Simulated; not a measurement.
How long does r²SCAN take for Ta17N18?

The system is a supercell of composition Ta17N18. A run at the r²SCAN level (35 atoms, 2×2×3 k mesh) finished in 8.8 s, on 8 threads of an Intel Xeon Platinum 8124M (Skylake/Cascade Lake).

Cell: 35 atoms, edges of 8.969, 8.969 and 5.792 Å, angles of 90°, 90° and 120°, 11.53 Å³ per atom. Single points with forces, run with an electronic-structure code. Settings: no spin polarisation. Each one ran with 8 threads of an Intel Xeon Platinum 8124M (Skylake/Cascade Lake).

Method  Basis                         k mesh  Gap (eV)  Largest force (eV/Å)  Wall time
LDA     PAW (an earlier set), 420 eV  2×2×3   none      0.195                 4.4 s
PBEsol  PAW (an earlier set), 420 eV  3×3×4   none      0.156                 13 s
r²SCAN  PAW (an earlier set), 500 eV  2×2×3   none      0.120                 8.8 s

No ratio to LDA is drawn for r²SCAN, since the runs differ in settings.

The r²SCAN run was launched with:
    dft run input.yaml --threads 8 --pin off --max-ram 18841MiB --backend cpu --events-out ev --progress --plain --runs-dir out

Each time is the wall time of a single run on a shared host, where other jobs can slow it. The times of the program are those of a development build of December 2026. The results hold for the settings shown, and need not be converged.
